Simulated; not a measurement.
# What r²SCAN and CCSD(T) cost for CH4OSZn

CH4OSZn (SMILES C1[OH+][ZnH-][S]1) has 8 atoms, and is taken here as neutral and with spin multiplicity 1. A run at the CCSD(T)/def2-SVP level (97 basis functions) took 9.6 s, on 2 threads of an Arm Neoverse V1. Every run below took under ten seconds.

Neighbour distances include: Zn–S 2.25 Å, Zn–O 2.22 Å, C–S 1.82 Å, C–O 1.44 Å. Single points, computed with an electronic-structure code. Hardware for each run: 2 threads of an Arm Neoverse V1.

| Method | Basis | Energy (hartree) | Correlation energy (hartree) | Wall time | Notes |
| --- | --- | --- | --- | --- | --- |
| MP2 | def2-TZVPP (224 functions) | −2291.89169 | −1.42828 | 5.7 s | 12 frozen orbitals |
| CCSD(T) | def2-SVP (97 functions) | −2290.80504 | −0.86209 | 9.6 s | 12 frozen orbitals |

No ratio is drawn from the two times, since the runs differ in settings.

Another geometry was used too. Neighbour distances include: Zn–S 2.26 Å, Zn–O 2.20 Å, C–S 1.81 Å, C–O 1.42 Å. Single point, run with an electronic-structure code. Settings: def2-SVP (97 functions); no search from other starts. r²SCAN-D4 took 2.0 s on 2 threads of an Arm Neoverse V1. Result: energy −2292.75978 hartree.

The CCSD(T)/def2-SVP run was launched with `dft run input.yaml --threads 2 --pin off --max-ram 4350MiB --events-out events.jsonl --progress --plain --runs-dir runs`.

Each time is the wall time of a single run on a shared host, where other jobs can slow it. The times of the program are those of a development build of December 2026. Unless noted, its times include a search for a lower state from other starts. The results hold for the settings shown, and need not be converged.
